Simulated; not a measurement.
# How long does CCSD(T) take for VH4O3Cl2?

VH4O3Cl2 has 10 atoms, and is taken here as neutral and with spin multiplicity 2. A run at the CCSD(T)/def2-SVP level (129 basis functions) took 44 s, on 4 threads of an Intel Xeon 6975P-C (Granite Rapids), building on an earlier run. Every run below took under a minute.

Neighbour distances: V–Cl 2.27 Å, V–O 1.54 to 2.05 Å, O–H 0.97 Å. Single points, computed with an electronic-structure code. Settings: unrestricted; no search from other starts. Each one ran with 4 threads of an Intel Xeon 6975P-C (Granite Rapids).

| Method | Basis | Energy (hartree) | Correlation energy (hartree) | Wall time | Notes |
| --- | --- | --- | --- | --- | --- |
| BLYP-D4 | def2-TZVP (236 functions) | −2092.86823 | – | 2.9 s | started from an earlier run |
| revPBE-D4 | def2-TZVP (236 functions) | −2092.53137 | – | 2.7 s | started from an earlier run |
| r²SCAN-D4 | def2-TZVP (236 functions) | −2092.66261 | – | 5.5 s | started from an earlier run |
| HF | STO-3G (55 functions) | −2066.47141 | – | 0.35 s |  |
| PBE0-D4 | def2-TZVP (236 functions) | −2092.08588 | – | 6.5 s | started from an earlier run |
| ωB97M-V | def2-TZVP (236 functions) | −2092.64757 | – | 14 s | started from an earlier run |
| MP2 | def2-TZVP (236 functions) | −2090.66934 | −1.58187 | 7.0 s | 18 frozen orbitals; started from an earlier run |
| RPA@PBE | def2-TZVP (236 functions) | −2091.35613 | −2.40388 | 6.0 s | 18 frozen orbitals; started from an earlier run |
| CCSD(T) | def2-SVP (129 functions) | −2089.64749 | −1.28513 | 44 s | 18 frozen orbitals; started from an earlier run |

No ratio to BLYP-D4/def2-TZVP is drawn for the higher levels, because of different settings or a start from an earlier run. ⟨S²⟩ of the unrestricted determinant reaches 0.96, against 0.75 for a pure spin state.

The CCSD(T)/def2-SVP run was launched with `dft run in.yaml --threads 4 --pin off --events-out ev --progress --plain --max-ram 8704MiB`.

Times are wall-clock times, each measured once on a host shared with other jobs, which makes it rough. The times of the program are those of a development build of December 2026. Results belong to these settings; their convergence is not shown here.
